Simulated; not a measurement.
# CH4MgO2 at 2 levels of theory: results, times and hardware

CH4MgO2 (SMILES C[O][Mg][OH]) has 8 atoms, and is taken here as neutral and with spin multiplicity 3, which need not be its ground state. A run at the CAM-B3LYP-D4/pcseg-2 level (165 basis functions) took 39 s, on 2 threads of an AMD EPYC 7R13 (Zen 3).

Neighbour distances: Mg–O 1.76 to 1.77 Å, C–O 1.38 Å, O–H 0.95 Å, C–H 1.10 Å. Single points, run with an electronic-structure code. Settings: unrestricted. Hardware for each run: 2 threads of an AMD EPYC 7R13 (Zen 3).

| Method | Basis | Energy (hartree) | Dipole (D) | Wall time | Notes |
| --- | --- | --- | --- | --- | --- |
| PBEsol-D4 | aug-pcseg-2 (258 functions) | −389.59315 | 2.63 | 2.8 min | also forces |
| CAM-B3LYP-D4 | pcseg-2 (165 functions) | −391.35247 | – | 39 s | density fitting; scalar-relativistic |

No ratio is drawn from the two times, since the runs differ in settings.

The CAM-B3LYP-D4/pcseg-2 run was launched with `dft run in.yaml --threads 2 --pin off --events-out ev --progress --plain --max-ram 22528MiB --backend cpu`.

Each time is the wall time of a single run on a shared host, where other jobs can slow it. The program was a development build of December 2026, and later builds may differ in speed. Unless noted, its times include a search for a lower state from other starts. Results belong to these settings; their convergence is not shown here.
